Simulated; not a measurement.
# The cost of calculations on Cd2ZnS3

The system is a crystal of composition Cd2ZnS3. A run at the r²SCAN level (6 atoms, 10×10×10 k mesh) took 37 s, on 2 threads of an Arm Neoverse V1. Every run below took under a minute.

Cell: 6 atoms, space group I4/mmm, edges of 8.393 Å, angles of 153.9°, 153.9° and 37.2°, 19.04 Å³ per atom. Single points with forces, stress and bands on a path, run with an electronic-structure code. Settings: a 10×10×10 k mesh; no spin polarisation. Hardware for each run: 2 threads of an Arm Neoverse V1.
- PBE (plane waves to 420 eV with PAW): 15 s; gap 0.07 eV, pressure 1.8 GPa, largest force 0.015 eV/Å
- r²SCAN (plane waves to 500 eV with PAW): 37 s; gap 0.54 eV, pressure 0.0 GPa, largest force 0.003 eV/Å

No ratio is drawn from the two times, since the runs differ in settings.

The r²SCAN run was launched with `dft run input.yaml --threads 2 --pin off --max-ram 3686MiB --backend cpu --events-out ev --progress --plain --runs-dir out`.

Times are wall-clock times, each measured once on a shared host, where other jobs can slow it. The program was a development build of December 2026, and later builds may differ in speed. Gaps are read on the k mesh, which can miss the band edges. Results belong to these settings; their convergence is not shown here.
